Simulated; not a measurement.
# The cost of calculations on CClInN

CClInN has 4 atoms, and is taken here as neutral and with spin multiplicity 2. A run at the CCSD(T)/def2-SVP level (72 basis functions) finished in 15 s, on 1 thread of an Arm Neoverse V1. Every run below took under a minute.

Neighbour distances: In–Cl 2.37 Å, In–C 2.18 Å, C–N 1.17 Å. Single points, run with an electronic-structure code. Settings: def2-SVP (72 functions); unrestricted; core potential. Each one ran with 1 thread of an Arm Neoverse V1.

| Method | Energy (hartree) | Correlation energy (hartree) | Wall time | Notes |
| --- | --- | --- | --- | --- |
| PBE | −742.68466 | – | 2.6 s |  |
| SVWN5 | −740.39156 | – | 1.4 s |  |
| r²SCAN | −742.96848 | – | 6.9 s |  |
| HF | −740.84021 | – | 2.9 s |  |
| B3LYP | −743.05835 | – | 3.9 s |  |
| PBE0-D4 | −742.72048 | – | 4.2 s |  |
| ωB97M-V | −742.88346 | – | 17 s |  |
| B2PLYP | −742.47338 | – | 5.7 s | 11 frozen orbitals |
| MP2 | −741.30452 | −0.46430 | 2.8 s | 11 frozen orbitals |
| RPA@PBE | −741.53418 | −0.74518 | 4.8 s | 11 frozen orbitals |
| CCSD(T) | −741.34694 | −0.50673 | 15 s | 11 frozen orbitals |

No ratio to PBE is drawn for the higher levels, because of different settings or searches for a lower state. MP2 gives 92 % of the correlation energy of CCSD(T).

The CCSD(T) run was launched with `dft run input.yaml --threads 1 --pin off --max-ram 3480MiB --events-out events.jsonl --progress --plain --runs-dir runs`.

Each time is the wall time of a single run on a host shared with other jobs, which makes it rough. The program was a development build of December 2026, and later builds may differ in speed. Unless noted, its times include a search for a lower state from other starts. Results belong to these settings; their convergence is not shown here.
